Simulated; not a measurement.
# What PBEsol and r²SCAN cost for TaCu3Te4

The system is a crystal of composition TaCu3Te4. A relaxation of cell and atoms at the r²SCAN+rVV10 level (8 atoms, 4×4×6 k mesh) took 62 s, on 4 threads of an Intel Xeon 6975P-C (Granite Rapids).

Starting cell: 8 atoms, space group Cmmm, edges of 6.854, 6.854 and 3.694 Å, angles of 90°, 90° and 107.1°, 20.74 Å³ per atom. Relaxation of cell and atoms, computed with an electronic-structure code. Settings: plane waves to 500 eV with PAW; a 4×4×6 k mesh; no spin polarisation. r²SCAN+rVV10 took 62 s on 4 threads of an Intel Xeon 6975P-C (Granite Rapids). Result: relaxed volume 21.33 Å³/atom, no gap.

Starting cell: 8 atoms, space group P1, edges of 6.863, 6.782 and 3.638 Å, angles of 90.3°, 90.2° and 107.7°, 20.17 Å³ per atom. Relaxation of cell and atoms, computed with an electronic-structure code. Further output: fields on a grid. Settings: plane waves to 420 eV with PAW; a 4×4×6 k mesh; no spin polarisation. PBEsol took 9.3 min on 4 threads of an Intel Xeon 6975P-C (Granite Rapids). Result: relaxed volume 23.26 Å³/atom, no gap.

The r²SCAN+rVV10 run was launched with `dft run input.yaml --threads 4 --pin off --max-ram 4608MiB --backend cpu --events-out ev --progress --plain --runs-dir out`.

Times are wall-clock times, each measured once on a host shared with other jobs, which makes it rough. The program was a development build of December 2026, and later builds may differ in speed. The results hold for the settings shown, and need not be converged.
